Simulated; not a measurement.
# C13H11Fe: results and run times by method

C13H11Fe has 25 atoms, and is taken here as neutral and with spin multiplicity 2. A run at the PBE-QIDH/def2-TZVP level (514 basis functions) finished in 29 s, on one NVIDIA H100 GPU and 2 threads of an AMD EPYC 7R13 (Zen 3), building on an earlier run. Every run below took under a minute.

Neighbour distances: Fe–C 2.05 to 2.09 Å, C–C 1.22 to 1.43 Å, C–H 1.08 to 1.09 Å. Single points, computed with an electronic-structure code. Settings: def2-TZVP (514 functions); unrestricted; no search from other starts; density fitting. Each run used one NVIDIA H100 GPU and 2 threads of an AMD EPYC 7R13 (Zen 3).
- PBE-D4 (started from an earlier run): 20 s; energy −1765.01187 hartree
- B97M-V (started from an earlier run): 24 s; energy −1765.59297 hartree
- r²SCAN-D4 (started from an earlier run): 19 s; energy −1765.55062 hartree
- PBE0-D4: 23 s; energy −1765.01429 hartree
- PBE-QIDH (18 frozen orbitals; started from an earlier run): 29 s; energy −1764.72935 hartree

No ratio to PBE-D4 is drawn for the higher levels, because of different settings or a start from an earlier run. ⟨S²⟩ of the unrestricted determinant reaches 1.32, against 0.75 for a pure spin state.

The PBE-QIDH run was launched with `dft run in.yaml --threads 2 --pin off --events-out ev --progress --plain --max-ram 32768MiB --backend cuda --devices 0, --max-vram 18GiB`.

Each time is the wall time of a single run on a host shared with other jobs, which makes it rough. Other jobs may have used the GPU too. The times of the program are those of a development build of December 2026. The results hold for the settings shown, and need not be converged.
